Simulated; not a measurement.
# How long does r²SCAN take for CFMgSi?

CFMgSi has 4 atoms, and is taken here with a charge of −1 and with spin multiplicity 1. A run at the r²SCAN-D4/def2-SVPD level (88 basis functions) needed 2.0 s, on 2 threads of an Arm Neoverse V1. Every run below took under ten seconds.

Neighbour distances: Mg–Si 2.63 Å, Si–C 1.81 Å, Mg–C 2.03 Å. No bond of normal length joins CMgSi and F, which come within 2.13 Å. Single points, run with an electronic-structure code. Each run used 2 threads of an Arm Neoverse V1.

| Method | Basis | Energy (hartree) | Wall time | Notes |
| --- | --- | --- | --- | --- |
| r²SCAN-D4 | def2-SVPD (88 functions) | −627.04854 | 2.0 s | no search from other starts |
| HF | STO-3G (28 functions) | −617.59821 | 0.12 s |  |

No ratio is drawn from the two times, since the runs differ in settings.

The r²SCAN-D4/def2-SVPD run was launched with `dft run input.yaml --threads 2 --pin off --max-ram 4350MiB --events-out events.jsonl --progress --plain --runs-dir runs`.

Times are wall-clock times, each measured once on a shared host, where other jobs can slow it. The program was a development build of December 2026, and later builds may differ in speed. Unless noted, its times include a search for a lower state from other starts. Results belong to these settings; their convergence is not shown here.
